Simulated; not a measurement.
# The cost of calculations on CHF3Se

CHF3Se (SMILES FC(F)(F)[SeH]) has 6 atoms, and is taken here as neutral and with spin multiplicity 1. A run at the CCSD(T)/def2-TZVPP level (186 basis functions) took 71 s, on 4 threads of an Arm Neoverse V2.

Neighbour distances: C–Se 1.96 Å, C–F 1.33 Å, Se–H 1.47 Å. Single points, run with an electronic-structure code. Each run used 4 threads of an Arm Neoverse V2.

| Method | Basis | Energy (hartree) | Correlation energy (hartree) | HOMO–LUMO gap (eV) | Dipole (D) | Wall time | Notes |
| --- | --- | --- | --- | --- | --- | --- | --- |
| BLYP-D4 | def2-TZVPP (186 functions) | −2739.94915 | – | 4.57 | – | 1.3 s |  |
| revPBE-D4 | def2-TZVPP (186 functions) | −2739.63946 | – | 4.69 | – | 1.6 s |  |
| B97M-V | def2-TZVPP (186 functions) | −2739.39025 | – | 5.30 | – | 6.5 s |  |
| r²SCAN-D4 | def2-TZVPP (186 functions) | −2739.78704 | – | 5.16 | 1.23 | 4.9 s | also forces |
| HSE06-D4 | def2-TZVPP (186 functions) | −2739.31946 | – | 6.06 | – | 8.0 s |  |
| PBE0-D4 | def2-TZVPP (186 functions) | −2739.33014 | – | 6.85 | – | 6.5 s |  |
| r²SCANh-D4 | def2-TZVPP (186 functions) | −2739.76417 | – | 5.96 | – | 3.0 s |  |
| B2PLYP | def2-TZVPP (186 functions) | −2739.36777 | – | – | – | 2.9 s | 13 frozen orbitals |
| MP2 | def2-QZVPP (347 functions) | −2738.37497 | −1.56156 | – | – | 9.5 s | 13 frozen orbitals |
| RPA@PBE | def2-TZVPP (186 functions) | −2738.43642 | −1.75825 | – | – | 2.5 s | 13 frozen orbitals |
| CCSD(T) | def2-TZVPP (186 functions) | −2737.97492 | −1.22349 | – | – | 71 s | 13 frozen orbitals |

At the same numerical settings on the same kind of machine, B2PLYP/def2-TZVPP took about 2.2 times as long as BLYP-D4/def2-TZVPP, RPA@PBE/def2-TZVPP about 1.9 times and CCSD(T)/def2-TZVPP about 54 times. No ratio to BLYP-D4/def2-TZVPP is drawn for some of the others, because of different settings or possibly different loads on the hosts.

The CCSD(T)/def2-TZVPP run was launched with `dft run in.yaml --threads 4 --pin off --events-out ev --progress --plain --max-ram 10444MiB`.

Each time is the wall time of a single run on a shared host, where other jobs can slow it. The program was a development build of December 2026, and later builds may differ in speed. Unless noted, its times include a search for a lower state from other starts. Results belong to these settings; their convergence is not shown here.
